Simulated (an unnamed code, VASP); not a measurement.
How long does r²SCAN take for LuP3Te?

The system is a crystal of composition LuP3Te. A relaxation of cell and atoms at the r²SCAN+rVV10 level (5 atoms, 6×6×6 k mesh) took 30 s in the unnamed code, on 2 threads of an Arm Neoverse V1.

Starting cell: 5 atoms, space group Pm-3m, edges of 4.918 Å, angles of 90°, 23.79 Å³ per atom. Relaxation of cell and atoms, computed with the unnamed code. Settings: plane waves to 500 eV with PAW; a 6×6×6 k mesh; no spin polarisation. r²SCAN+rVV10 took 30 s on 2 threads of an Arm Neoverse V1. Result: relaxed volume 23.72 Å³/atom, no gap.

The cell is the same as at the start above. Single point with fields on a grid, run with VASP 6.6.1. Settings: plane waves to 600 eV with PAW (Lu, P, Te); a 4×4×4 k mesh; no spin polarisation; PBEsol. Result: no gap, pressure 0.2 GPa.

The r²SCAN+rVV10 run was launched with:
    dft run input.yaml --threads 2 --pin off --max-ram 2211MiB --backend cpu --events-out ev --progress --plain --runs-dir out

Each time is the wall time of a single run on a shared host, where other jobs can slow it. The times of the unnamed code are those of a development build of December 2026. Results belong to these settings; their convergence is not shown here.
